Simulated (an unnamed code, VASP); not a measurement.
# What PBE and HSE06 cost for P

The system is a crystal of composition P. A run at the HSE06 level (4 atoms, 7×7×5 k mesh) needed 90 s in the unnamed code, on 2 threads of an Intel Xeon at 2.6 GHz.

Cell: 4 atoms, space group Cmce, edges of 5.404, 5.404 and 4.194 Å, angles of 90°, 90° and 144.3°, 17.89 Å³ per atom. Single points with forces and populations, run with the unnamed code. Settings: no spin polarisation.
- PBE (plane waves to 420 eV with PAW; 7×7×5 mesh): 4.7 s on 2 threads of an Intel Xeon at 2.6 GHz; gap 0.03 eV, largest force 0.034 eV/Å
- r²SCAN (plane waves to 500 eV with PAW; 10×10×7 mesh; also bands on a path): 4.7 s on one NVIDIA GB300 GPU and 8 threads of an Arm Neoverse V2; no gap, largest force 0.360 eV/Å
- HSE06 (plane waves to 420 eV with PAW; 7×7×5 mesh): 90 s on 2 threads of an Intel Xeon at 2.6 GHz; no gap, largest force 0.408 eV/Å
- HSE06 (plane waves to 420 eV with PAW; 10×10×7 mesh; also bands on a path): 16 min on one NVIDIA GB300 GPU and 8 threads of an Arm Neoverse V2; gap 0.04 eV, largest force 0.415 eV/Å

With matching settings and hardware, HSE06 (CPU) took about 19 times as long as PBE. No ratio to PBE is drawn for r²SCAN or HSE06 (GPU), since the runs differ in hardware and settings.

Starting cell: 4 atoms, space group Cmce, edges of 5.505, 5.505 and 4.380 Å, angles of 90°, 90° and 145°, 19.03 Å³ per atom. Relaxations of cell and atoms, run with VASP 6.6.1. Settings: a 6×6×4 k mesh; no spin polarisation. Each one ran with 1 MPI rank on an Intel Xeon.
- PBE (plane waves to 500 eV with PAW (P)): relaxed volume 21.23 Å³/atom, gap 0.16 eV
- r²SCAN (plane waves to 550 eV with PAW (P)): relaxed volume 20.58 Å³/atom, gap 0.29 eV

The HSE06 (CPU) run was launched with `dft run in.yaml --threads 2 --pin off --max-ram 4750MiB --runs-dir r --events-out ev --progress --plain`.

Each time is the wall time of a single run on a shared host, where other jobs can slow it. Other jobs may have used the GPU too. The times of the unnamed code are those of a development build of December 2026. Gaps are read on the k mesh, which can miss the band edges. Results belong to these settings; their convergence is not shown here.
